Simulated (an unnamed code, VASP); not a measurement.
# Pt3ZnS4 at 2 levels of theory: results, times and hardware

The system is a crystal of composition Pt3ZnS4. A relaxation of cell and atoms at the r²SCAN+rVV10 level (8 atoms, 6×6×6 k mesh) needed 1.8 h in VASP, with 1 MPI rank on an AMD EPYC (Zen 5).

Starting cell: 8 atoms, space group I4/mmm, edges of 6.131 Å, angles of 132°, 132° and 70.2°, 15.59 Å³ per atom. Relaxation of cell and atoms, run with VASP 6.6.1. Settings: plane waves to 550 eV with PAW (Pt, S, Zn); a 6×6×6 k mesh; no spin polarisation. r²SCAN+rVV10 took 1.8 h with 1 MPI rank on an AMD EPYC (Zen 5). Result: relaxed volume 15.84 Å³/atom, no gap.

The time of r²SCAN+rVV10 includes a first relaxation with PBE, which took 16 min.

Starting cell: 8 atoms, space group I4/mmm, edges of 6.620 Å, angles of 131.6°, 131.6° and 70.9°, 19.87 Å³ per atom. Relaxation of cell and atoms, computed with the unnamed code. Further output: fields on a grid. Settings: plane waves to 420 eV with PAW; a 6×6×6 k mesh; no spin polarisation; PBEsol. Result: relaxed volume 15.59 Å³/atom, no gap.

Each step of the r²SCAN+rVV10 run was launched with `mpirun -np 1 vasp_std > vasp.out`.

Each time is the wall time of a single run on a shared host, where other jobs can slow it. The unnamed code was a development build of December 2026. The results hold for the settings shown, and need not be converged.
